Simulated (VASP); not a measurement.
# Fe2N: results and run times by method

The system is a crystal of composition Fe2N. A run at the r²SCAN level (3 atoms, 3×3×2 k mesh) took 39 s in VASP, with 1 MPI rank on an Intel Xeon Platinum 8375C (Ice Lake).

Cell: 3 atoms, space group P-3m1, edges of 2.827, 2.827 and 4.193 Å, angles of 90°, 90° and 120°, 9.68 Å³ per atom. Single points with forces, stress and populations, computed with VASP 6.6.1. Settings: spin-polarised. Hardware for each run: 1 MPI rank on an Intel Xeon Platinum 8375C (Ice Lake).
- PBE (plane waves to 600 eV with PAW (Fe, N); 11×11×6 mesh): 68 s; no gap, pressure −0.9 GPa, largest force 0.050 eV/Å, net moment 3.91 μB
- PBEsol+U (plane waves to 600 eV with PAW (Fe, N); 13×13×8 mesh; U = 6 eV on Fe): 4.2 min; no gap, pressure 30.3 GPa, largest force 0.871 eV/Å, net moment 0.00 μB
- r²SCAN (plane waves to 660 eV with PAW (Fe, N); 3×3×2 mesh): 39 s; no gap, pressure 7.7 GPa, largest force 1.381 eV/Å, net moment 5.11 μB

No ratio to PBE is drawn for r²SCAN, since the runs differ in settings. The time of r²SCAN includes a first step with PBE, which took 10 s.

Each step of the r²SCAN run was launched with `mpirun -np 1 vasp_std > vasp.out`.

Each time is the wall time of a single run on a host shared with other jobs, which makes it rough. The 3×3×2 mesh is coarse, and a denser one would cost more. Results belong to these settings; their convergence is not shown here.
